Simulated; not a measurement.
# C2H4F3Si: results and run times by method

C2H4F3Si (SMILES [CH2+]C[Si](F)(F)F) has 10 atoms, and is taken here with a charge of +1 and with spin multiplicity 1. A run at the CCSD(T)/def2-SVP level (108 basis functions) needed 7.8 s, on 2 threads of an Intel Xeon 6975P-C (Granite Rapids). Every run below took under ten seconds.

Neighbour distances: Si–F 1.58 to 1.59 Å, Si–C 1.91 Å, C–C 1.39 Å, C–H 1.10 to 1.27 Å. Single points, computed with an electronic-structure code. Each run used 2 threads of an Intel Xeon 6975P-C (Granite Rapids).
- PBE0 (def2-SVPD, 165 functions; also forces): 3.9 s; energy −666.60463 hartree, HOMO–LUMO gap 7.58 eV
- MP2 (def2-TZVPP, 253 functions; 10 frozen orbitals): 3.9 s; energy −666.54402 hartree, correlation energy −1.16635 hartree
- CCSD(T) (def2-SVP, 108 functions; 10 frozen orbitals): 7.8 s; energy −665.73155 hartree, correlation energy −0.95419 hartree

No ratio to PBE0/def2-SVPD is drawn for MP2/def2-TZVPP or CCSD(T)/def2-SVP, since the runs differ in settings.

Another geometry was used too. Neighbour distances: Si–F 1.56 Å, Si–C 2.04 Å, C–C 1.37 Å, C–H 1.08 to 1.09 Å. Single point, run with an electronic-structure code. Settings: def2-SVP (108 functions); no search from other starts. r²SCAN-D4 took 1.6 s on 2 threads of an Intel Xeon 6975P-C (Granite Rapids). Result: energy −666.89720 hartree, HOMO–LUMO gap 5.27 eV.

The CCSD(T)/def2-SVP run was launched with `dft run input.yaml --threads 2 --pin off --max-ram 4350MiB --events-out events.jsonl --progress --plain --runs-dir runs`.

Each time is the wall time of a single run on a host shared with other jobs, which makes it rough. The times of the program are those of a development build of December 2026. Unless noted, its times include a search for a lower state from other starts. The results hold for the settings shown, and need not be converged.
